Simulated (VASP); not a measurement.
What PBE and r²SCAN cost for PmSb

The system is a crystal of composition PmSb. A run at the r²SCAN level (2 atoms, 10×10×10 k mesh) took 15 min in VASP, with 1 MPI rank on an Intel Xeon.

Cell: 2 atoms, space group Fm-3m, edges of 4.545 Å, angles of 60°, 33.18 Å³ per atom. Single points with populations, run with VASP 6.6.1. Settings: spin-polarised. Each run used 1 MPI rank on an Intel Xeon.

Method  Basis                 k mesh    Gap (eV)  Pressure (GPa)  Net moment (μB)  Wall time
PBE     PAW (Pm, Sb), 600 eV  6×6×6     none      0.3             4.23             48 s
r²SCAN  PAW (Pm, Sb), 800 eV  10×10×10  none      0.3             4.16             15 min

No cost ratio is given, since the runs differ in settings. The time of r²SCAN includes a first step with PBE, which took 4.9 min.

Each step of the r²SCAN run was launched with:
    mpirun -np 1 vasp_std > vasp.out

Times are wall-clock times, each measured once on a shared host, where other jobs can slow it. Some runs may not have reached the lowest state. The results hold for the settings shown, and need not be converged.
